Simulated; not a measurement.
# Timings for SmPt3: PBE, r²SCAN and more

The system is a crystal of composition SmPt3. A run at the r²SCAN level (8 atoms, 3×6×6 k mesh) took 14 min, on 1 thread of an AMD EPYC 9R45 (Zen 5), building on an earlier run.

Cell: 4 atoms, space group Pm-3m, edges of 4.167 Å, angles of 90°, 18.09 Å³ per atom. Single points with forces, stress and populations, run with an electronic-structure code. Settings: plane waves to 420 eV with PAW; an 8×8×8 k mesh; spin-polarised. Hardware for each run: 2 threads of an Intel Xeon 6975P-C (Granite Rapids).

| Method | Gap (eV) | Pressure (GPa) | Net moment (μB) | Wall time | Notes |
| --- | --- | --- | --- | --- | --- |
| LDA | none | −12.1 | 4.99 | 7.8 s | started from an earlier run |
| PBE | none | 0.0 | 4.98 | 31 s |  |

No ratio is drawn from the two times, since the runs differ in settings.

Another cell: 8 atoms, space group Pm-3m, edges of 8.075, 4.038 and 4.038 Å, angles of 90°, 16.46 Å³ per atom. Single point with forces, stress, DOS, Bader charges, populations and fields on a grid, computed with an electronic-structure code. Settings: plane waves to 500 eV with PAW; a 3×6×6 k mesh; spin-polarised; symmetry off; started from an earlier run. r²SCAN took 14 min on 1 thread of an AMD EPYC 9R45 (Zen 5). Result: no gap, pressure 14.9 GPa.

The r²SCAN run was launched with `dft run input.yaml --threads 1 --pin off --max-ram 2560MiB --backend cpu --events-out ev --progress --plain --runs-dir out`.

Each time is the wall time of a single run on a shared host, where other jobs can slow it. The program was a development build of December 2026, and later builds may differ in speed. With spin, its times can include a search for a lower state. Some runs may not have reached the lowest state. The results hold for the settings shown, and need not be converged.
